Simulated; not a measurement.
# LiCd16Se16 at 3 levels of theory: results, times and hardware

The system is a supercell of composition LiCd16Se16 with a charge of −1 per cell. A run at the HSE06 level (33 atoms, 1×1×1 shifted k mesh) took 23 s, on one NVIDIA H100 GPU and 2 threads of an AMD EPYC 7R13 (Zen 3), building on an earlier run. Every run below took under a minute.

Cell: 33 atoms, edges of 8.680, 8.680 and 14.156 Å, angles of 90°, 90° and 120°, 27.99 Å³ per atom. Single points with forces, computed with an electronic-structure code. Settings: a 1×1×1 shifted k mesh; no spin polarisation. Each run used one NVIDIA H100 GPU and 2 threads of an AMD EPYC 7R13 (Zen 3).

| Method | Basis | Gap (eV) | Largest force (eV/Å) | Wall time | Notes |
| --- | --- | --- | --- | --- | --- |
| PBE | PAW (an earlier set), 550 eV | 0.51 | 0.021 | 4.0 s |  |
| r²SCAN | PAW (an earlier set), 500 eV | 0.53 | 0.052 | 5.1 s |  |
| HSE06 | PAW (an earlier set), 420 eV | – | 0.082 | 23 s | started from an earlier run; also populations and analysis of states |

No ratio to PBE is drawn for r²SCAN or HSE06, since the runs differ in settings. At one k point in this cell, the results of HSE06 may be off.

Times are wall-clock times, each measured once on a shared host, where other jobs can slow it. Other jobs may have used the GPU too. The times of the program are those of a development build of December 2026. Gaps lie between the cell's highest filled and lowest empty level on the k mesh. The 1×1×1 mesh is coarse, and a denser one would cost more. Results belong to these settings; their convergence is not shown here.
